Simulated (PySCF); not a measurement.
# Timings for OsN2H5O3: PBE, B3LYP and more

OsN2H5O3 has 11 atoms, and is taken here with a charge of +1 and with spin multiplicity 1. A run at the B3LYP level (127 basis functions) finished in 11 s in PySCF, on 2 threads of an Arm Neoverse V1, building on an earlier run. Every run below took under a minute.

Neighbour distances: Os–O 1.86 Å, Os–N 1.75 to 1.78 Å, O–H 0.97 Å, N–H 1.02 to 1.03 Å. Single points with forces, computed with PySCF 2.14.0. Settings: Os def2-SVP with ECP60, N def2-SVP, H def2-SVP, O def2-SVP (127 functions); density fitting; started from an earlier run. Hardware for each run: 2 threads of an Arm Neoverse V1.

| Method | Energy (hartree) | HOMO–LUMO gap (eV) | Wall time |
| --- | --- | --- | --- |
| PBE | −428.00051 | 3.02 | 12 s |
| TPSS | −428.34404 | 3.09 | 22 s |
| B3LYP | −428.27216 | 4.35 | 11 s |
| TPSSh | −428.25436 | 3.77 | 16 s |

No ratio to PBE is drawn for TPSS, B3LYP or TPSSh, because of a start from an earlier run.

The B3LYP run was launched with `OMP_NUM_THREADS=2 python run.py`.

Each time is the wall time of a single run on a host shared with other jobs, which makes it rough. Results belong to these settings; their convergence is not shown here.
